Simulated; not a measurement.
# YSn23O48: results and run times by method

The system is a supercell of composition YSn23O48 with a charge of −1 per cell. A run at the HSE06 level (72 atoms, 1×1×1 k mesh) needed 88 s, on 8 threads of an Intel Xeon Platinum 8259CL (Cascade Lake), building on an earlier run.

Cell: 72 atoms, edges of 9.655, 9.655 and 9.714 Å, angles of 90°, 12.58 Å³ per atom. Single points with forces, run with an electronic-structure code. Settings: no spin polarisation. Each one ran with 8 threads of an Intel Xeon Platinum 8259CL (Cascade Lake).
- PBE (plane waves to 420 eV with PAW (an earlier set); 2×2×2 shifted mesh; started from an earlier run; also populations and analysis of states): 47 s; gap 2.10 eV, largest force 0.064 eV/Å
- r²SCAN (plane waves to 500 eV with PAW (an earlier set); 1×1×1 mesh): 10 s; gap 1.53 eV, largest force 0.379 eV/Å
- HSE06 (plane waves to 420 eV with PAW (an earlier set); 1×1×1 mesh; started from an earlier run; also populations and analysis of states): 88 s; gap 2.59 eV, largest force 0.491 eV/Å

No ratio to PBE is drawn for r²SCAN or HSE06, since the runs differ in settings.

The HSE06 run was launched with `dft run input.yaml --threads 8 --pin off --max-ram 19783MiB --backend cpu --events-out ev --progress --plain --runs-dir out`.

Times are wall-clock times, each measured once on a host shared with other jobs, which makes it rough. The program was a development build of December 2026, and later builds may differ in speed. Gaps lie between the cell's highest filled and lowest empty level on the k mesh. Results belong to these settings; their convergence is not shown here.
